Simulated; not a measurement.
# Timings for CH2Ru: PBE, B2PLYP and more

CH2Ru (SMILES [CH]#[RuH+]) has 4 atoms, and is taken here with a charge of +1 and with spin multiplicity 2. A geometry optimisation at the B2PLYP/def2-TZVPP level (115 basis functions) finished in 91 s, on 2 threads of an Intel Xeon at 2.7 GHz.

Neighbour distances at the start: Ru–C 1.64 Å, Ru–H 1.56 Å, C–H 1.10 Å. Geometry optimisations, computed with an electronic-structure code. Settings: def2-TZVPP (115 functions); unrestricted; core potential. Each one ran with 2 threads of an Intel Xeon at 2.7 GHz.
- PBE-D4: 18 s; energy −133.82287 hartree
- r²SCAN-D4: 45 s; energy −133.85618 hartree
- B3LYP-D4: 22 s; energy −133.87072 hartree
- B2PLYP (1 frozen orbital): 91 s; energy −133.71679 hartree

No ratio to PBE-D4 is drawn for r²SCAN-D4, B3LYP-D4 or B2PLYP, because of possibly different numbers of steps.

The B2PLYP run was launched with `dft run input.yaml --threads 2 --pin off --max-ram 5120MiB --backend cpu --events-out ev --progress --plain --runs-dir out`.

Times are wall-clock times, each measured once on a host shared with other jobs, which makes it rough. The times of the program are those of a development build of December 2026. Unless noted, its times include a search for a lower state from other starts. The results hold for the settings shown, and need not be converged.
